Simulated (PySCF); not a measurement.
# What LDA and PBE0 cost for C3H6Zn

C3H6Zn has 10 atoms, and is taken here with a charge of +2 and with spin multiplicity 1. A run at the PBE0-D3(BJ)/cc-pVTZ level (242 basis functions) needed 13 s in PySCF, on 1 thread of an Arm Neoverse V2.

Neighbour distances: Zn–C 2.03 Å, C–C 1.43 to 1.44 Å, C–H 1.10 to 1.13 Å. Single points, computed with PySCF 2.14.0 (with in-house routines). Settings: density fitting. Each one ran with 1 thread of an Arm Neoverse V2.

| Method | Basis | Energy (hartree) | HOMO–LUMO gap (eV) | Wall time |
| --- | --- | --- | --- | --- |
| LDA | def2-TZVP (177 functions) | −1892.56275 | 3.12 | 12 s |
| BLYP-D3(BJ) | def2-TZVP (177 functions) | −1896.61803 | 3.18 | 14 s |
| HF | def2-TZVP (177 functions) | −1894.22167 | 10.79 | 2.5 s |
| B97-2 | def2-TZVP (177 functions) | −1896.98973 | 4.94 | 7.1 s |
| PBE0-D3(BJ) | def2-TZVP (177 functions) | −1896.18736 | 5.18 | 7.0 s |
| PBE0-D3(BJ) | cc-pVTZ (242 functions) | −1896.22899 | 5.18 | 13 s |
| ωB97X-D3(BJ) | def2-TZVP (177 functions) | −1896.60108 | 9.40 | 8.9 s |

At the same numerical settings on the same kind of machine, PBE0-D3(BJ)/def2-TZVP took about 0.58 times as long as LDA/def2-TZVP. A ratio under one can come from fewer iterations or a quieter host. No ratio to LDA/def2-TZVP is drawn for PBE0-D3(BJ)/cc-pVTZ, since the runs differ in settings.

Times are wall-clock times, each measured once on a host shared with other jobs, which makes it rough. Results belong to these settings; their convergence is not shown here.
